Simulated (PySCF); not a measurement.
# How long does PBE0 take for C8H6O2?

C8H6O2 (SMILES C=C(C)C#CC#CC(=O)O) has 16 atoms, and is taken here as neutral and with spin multiplicity 1. An NMR calculation at the PBE0/cc-pVDZ level (170 basis functions) took 23 s in PySCF, on 1 thread of an Arm Neoverse V2.

Neighbour distances: C–O 1.20 to 1.34 Å, C–C 1.21 to 1.50 Å, O–H 0.97 Å, C–H 1.08 to 1.09 Å. NMR calculations, computed with PySCF 2.14.0 (with in-house routines). Settings: density fitting. Hardware for each run: 1 thread of an Arm Neoverse V2.
- PBE0 (cc-pVDZ, 170 functions; also field gradients and a triplet excitation): 23 s; mean C shielding 106.0 ppm, mean H shielding 27.84 ppm, HOMO–LUMO gap 4.85 eV
- WP04 (pcSseg-1, 200 functions): 24 s; mean C shielding 78.9 ppm, mean H shielding 27.95 ppm, HOMO–LUMO gap 3.92 eV

No cost ratio is given, since the runs differ in settings.

Each time is the wall time of a single run on a host shared with other jobs, which makes it rough. The results hold for the settings shown, and need not be converged.
